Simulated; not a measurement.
What PBE and r²SCAN cost for BNH5SCl

BNH5SCl has 9 atoms, and is taken here as neutral and with spin multiplicity 1. A geometry optimisation at the r²SCAN/def2-SVP level (89 basis functions) finished in 28 s, on 2 threads of an Arm Neoverse V2. Every run below took under a minute.

Neighbour distances at the start include: B–Cl 1.76 Å, B–S 1.86 Å, S–H 1.35 Å, N–H 1.02 to 1.04 Å. No bond of normal length joins BH2SCl and NH3, which come within 2.61 Å. Geometry optimisation, run with an electronic-structure code. Settings: def2-SVP (89 functions). r²SCAN took 28 s on 2 threads of an Arm Neoverse V2. Result: energy −940.65807 hartree, dipole 6.41 D.

Neighbour distances at the start include: B–Cl 1.76 Å, B–S 1.87 Å, S–H 1.36 Å, N–H 1.02 to 1.04 Å. No bond of normal length joins BH2SCl and NH3, which come within 2.61 Å. Geometry optimisation, run with an electronic-structure code. Settings: 6-31G* (78 functions). PBE took 54 s on 1 thread of an Arm Neoverse V1. Result: energy −940.57119 hartree, dipole 6.53 D.

The r²SCAN/def2-SVP run was launched with:
    dft run input.yaml --threads 2 --pin off --max-ram 3072MiB --backend cpu --events-out ev --progress --plain --runs-dir out

Times are wall-clock times, each measured once on a host shared with other jobs, which makes it rough. The program was a development build of December 2026, and later builds may differ in speed. Unless noted, its times include a search for a lower state from other starts. The results hold for the settings shown, and need not be converged.
